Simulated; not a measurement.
MgSe at 8 levels of theory: results, times and hardware

The system is a crystal of composition MgSe. A run at the G₀W₀@PBE level (4 atoms, 6×6×2 k mesh) finished in 53 s, on one NVIDIA H100 GPU and 2 threads of an AMD EPYC 7R13 (Zen 3). Every run below took under five minutes.

Cell: 4 atoms, space group P6_3mc, edges of 4.223, 4.223 and 6.812 Å, angles of 90°, 90° and 120°, 26.30 Å³ per atom. Single points, run with an electronic-structure code. Settings: no spin polarisation.

Method      Basis        k mesh   Gap (eV)  Pressure (GPa)  Wall time  Hardware                                            Notes
PBE         PAW, 420 eV  12×12×4  2.66      1.1             6.7 s      4 threads, Intel Xeon at 2.7 GHz                    also forces, stress, bands on a path and fields on a grid
r²SCAN      PAW, 500 eV  6×6×4    3.35      0.0             6.3 s      2 threads, Arm Neoverse V2                          also forces and stress
HSE06       PAW, 420 eV  6×6×2    3.64      0.1             16 s       1 × NVIDIA H100 + 2 threads, AMD EPYC 7R13 (Zen 3)  also forces, stress, bands on a path and fields on a grid
PBE0        PAW, 420 eV  6×6×4    4.28      0.1             4.5 min    2 threads, Arm Neoverse N1                          also forces, stress and bands on a path
G₀W₀@HSE06  PAW, 420 eV  6×6×2    4.66      –               2.1 min    1 × NVIDIA H100 + 2 threads, AMD EPYC 7R13 (Zen 3)  576 empty bands; screening to 180 eV; contour deformation
G₀W₀@PBE    PAW, 420 eV  6×6×2    4.16      –               53 s       1 × NVIDIA H100 + 2 threads, AMD EPYC 7R13 (Zen 3)  576 empty bands; screening to 180 eV; contour deformation
G₀W₀@PBE0   PAW, 420 eV  6×6×2    4.87      –               1.7 min    1 × NVIDIA H100 + 2 threads, AMD EPYC 7R13 (Zen 3)  576 empty bands; screening to 180 eV; contour deformation

No ratio to PBE is drawn for the higher levels, since the runs differ in hardware and settings. The 4.66 eV of G₀W₀@HSE06 is a quasiparticle gap; its starting point has 3.64 eV.

Starting cell: 4 atoms, space group P6_3mc, edges of 4.258, 4.258 and 6.863 Å, angles of 90°, 90° and 120°, 26.93 Å³ per atom. Relaxations of cell and atoms, run with an electronic-structure code. Settings: a 6×6×4 k mesh; no spin polarisation. Hardware for each run: 2 threads of an Arm Neoverse N1.

Method  Basis        Relaxed volume (Å³/atom)  Gap (eV)  Wall time
LDA     PAW, 420 eV  25.31                     2.54      17 s
r²SCAN  PAW, 500 eV  26.30                     3.35      45 s

No ratio is drawn from the two times, since the runs differ in settings.

The r²SCAN (relaxation) run was launched with:
    dft run input.yaml --threads 2 --pin off --max-ram 2211MiB --backend cpu --events-out ev --progress --plain --runs-dir out

Times are wall-clock times, each measured once on a host shared with other jobs, which makes it rough. Other jobs may have used the GPU too. The program was a development build of December 2026, and later builds may differ in speed. Gaps are read on the k mesh, which can miss the band edges. The results hold for the settings shown, and need not be converged.
